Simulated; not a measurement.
# How long does CCSD(T) take for CH3B2?

CH3B2 has 6 atoms, and is taken here as neutral and with spin multiplicity 2. A run at the CCSD(T)/def2-TZVPP level (135 basis functions) needed 22 s, on 2 threads of an Arm Neoverse V2. Every run below took under a minute.

Neighbour distances: B–C 1.43 to 1.44 Å, B–B 1.71 Å, C–H 1.07 Å, B–H 1.18 to 1.41 Å. Single points, run with an electronic-structure code. Settings: def2-TZVPP (135 functions); unrestricted. Each run used 2 threads of an Arm Neoverse V2.

| Method | Energy (hartree) | Correlation energy (hartree) | Wall time | Notes |
| --- | --- | --- | --- | --- |
| PBE-D4 | −89.38961 | – | 1.5 s |  |
| r²SCAN-D4 | −89.47172 | – | 3.2 s |  |
| B3LYP-D4 | −89.54156 | – | 1.9 s |  |
| PBE0-D4 | −89.40718 | – | 1.7 s |  |
| ωB97M-V | −89.47583 | – | 6.0 s |  |
| CCSD(T) | −89.29194 | −0.38424 | 22 s | 3 frozen orbitals |

No ratio to PBE-D4 is drawn for the higher levels, because of different settings or searches for a lower state.

The CCSD(T) run was launched with `dft run in.yaml --threads 2 --pin off --events-out ev --progress --plain --max-ram 4352MiB`.

Each time is the wall time of a single run on a host shared with other jobs, which makes it rough. The times of the program are those of a development build of December 2026. Unless noted, its times include a search for a lower state from other starts. Results belong to these settings; their convergence is not shown here.
